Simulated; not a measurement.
# How long does CCSD(T) take for C2H4FSi?

C2H4FSi has 8 atoms, and is taken here with a charge of +1 and with spin multiplicity 1. A run at the CCSD(T)/def2-TZVPP level (191 basis functions) needed 35 s, on 2 threads of an AMD EPYC 7B13 (Zen 3). Every run below took under a minute.

Neighbour distances include: Si–F 1.55 Å, Si–C 1.77 Å, C–C 1.35 Å, Si–H 1.47 Å. Single points, run with an electronic-structure code. Settings: def2-TZVPP (191 functions). Hardware for each run: 2 threads of an AMD EPYC 7B13 (Zen 3).
- PBE-D4: 1.6 s; energy −467.41440 hartree
- r²SCAN-D4: 3.0 s; energy −467.64679 hartree
- B3LYP-D4: 2.0 s; energy −467.79701 hartree
- PBE0-D4: 2.2 s; energy −467.44939 hartree, HOMO–LUMO gap 6.24 eV
- ωB97M-V: 6.0 s; energy −467.68186 hartree
- CCSD(T) (8 frozen orbitals): 35 s; energy −466.99439 hartree, correlation energy −0.71233 hartree

At the same numerical settings on the same kind of machine, r²SCAN-D4 took about 1.9 times as long as PBE-D4, ωB97M-V about 3.9 times and CCSD(T) about 22 times.

The CCSD(T) run was launched with `dft run in.yaml --threads 2 --pin off --events-out ev --progress --plain --max-ram 4352MiB`.

Each time is the wall time of a single run on a host shared with other jobs, which makes it rough. The times of the program are those of a development build of December 2026. Unless noted, its times include a search for a lower state from other starts. Results belong to these settings; their convergence is not shown here.
